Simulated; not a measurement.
The cost of calculations on C2H8BSi

C2H8BSi (SMILES CB[SiH]C) has 12 atoms, and is taken here as neutral and with spin multiplicity 2. A run at the CCSD(T)/def2-SVP level (100 basis functions) needed 20 s, on 2 threads of an Arm Neoverse V2. Every run below took under a minute.

Neighbour distances include: Si–C 1.88 Å, B–Si 1.94 Å, B–C 1.57 Å, Si–H 1.50 Å. Single points, run with an electronic-structure code. Settings: unrestricted. Each one ran with 2 threads of an Arm Neoverse V2.

Method   Basis                       Energy (hartree)  Correlation energy (hartree)  Wall time  Notes
MP2      def2-TZVPP (247 functions)  −394.58331        −0.56646                      7.2 s      8 frozen orbitals
CCSD(T)  def2-SVP (100 functions)    −394.34143        −0.53914                      20 s       8 frozen orbitals

No cost ratio is given, since the runs differ in settings.

Another geometry was used too. Neighbour distances include: Si–C 1.91 Å, B–Si 1.88 Å, B–C 1.60 Å, Si–H 1.48 Å. Single point, run with an electronic-structure code. Settings: def2-SVP (100 functions); unrestricted; no search from other starts. r²SCAN-D4 took 2.8 s on 2 threads of an Arm Neoverse V2. Result: energy −395.05197 hartree.

The CCSD(T)/def2-SVP run was launched with:
    dft run input.yaml --threads 2 --pin off --max-ram 4350MiB --events-out events.jsonl --progress --plain --runs-dir runs

Times are wall-clock times, each measured once on a shared host, where other jobs can slow it. The program was a development build of December 2026, and later builds may differ in speed. Unless noted, its times include a search for a lower state from other starts. The results hold for the settings shown, and need not be converged.
